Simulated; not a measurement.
C5H4ClNO at 3 levels of theory: results, times and hardware

C5H4ClNO (SMILES C=Cc1cnc(Cl)o1) has 12 atoms, and is taken here as neutral and with spin multiplicity 1. A run at the CCSD(T)/def2-SVP level (136 basis functions) took 80 s, on 2 threads of an Intel Xeon at 2.5 GHz (Skylake/Cascade Lake).

Neighbour distances include: C–Cl 1.71 Å, C–O 1.35 to 1.38 Å, C–N 1.29 to 1.38 Å, C–C 1.34 to 1.45 Å. Single points, computed with an electronic-structure code. Each one ran with 2 threads of an Intel Xeon at 2.5 GHz (Skylake/Cascade Lake).

Method   Basis                       Energy (hartree)  Correlation energy (hartree)  Wall time  Notes
MP2      def2-TZVPP (315 functions)  −781.96516        −1.39841                      46 s       12 frozen orbitals
CCSD(T)  def2-SVP (136 functions)    −781.25094        −1.21104                      80 s       12 frozen orbitals

No cost ratio is given, since the runs differ in settings.

Another geometry was used too. Neighbour distances include: C–Cl 1.68 Å, C–O 1.34 to 1.37 Å, C–N 1.29 to 1.36 Å, C–C 1.33 to 1.44 Å. Single point, computed with an electronic-structure code. Settings: def2-SVP (136 functions); no search from other starts. r²SCAN-D4 took 5.4 s on 2 threads of an Intel Xeon at 2.5 GHz (Skylake/Cascade Lake). Result: energy −782.48555 hartree, HOMO–LUMO gap 3.78 eV.

The CCSD(T)/def2-SVP run was launched with:
    dft run input.yaml --threads 2 --pin off --max-ram 5220MiB --events-out events.jsonl --progress --plain --runs-dir runs

Each time is the wall time of a single run on a host shared with other jobs, which makes it rough. The times of the program are those of a development build of December 2026. Unless noted, its times include a search for a lower state from other starts. The results hold for the settings shown, and need not be converged.
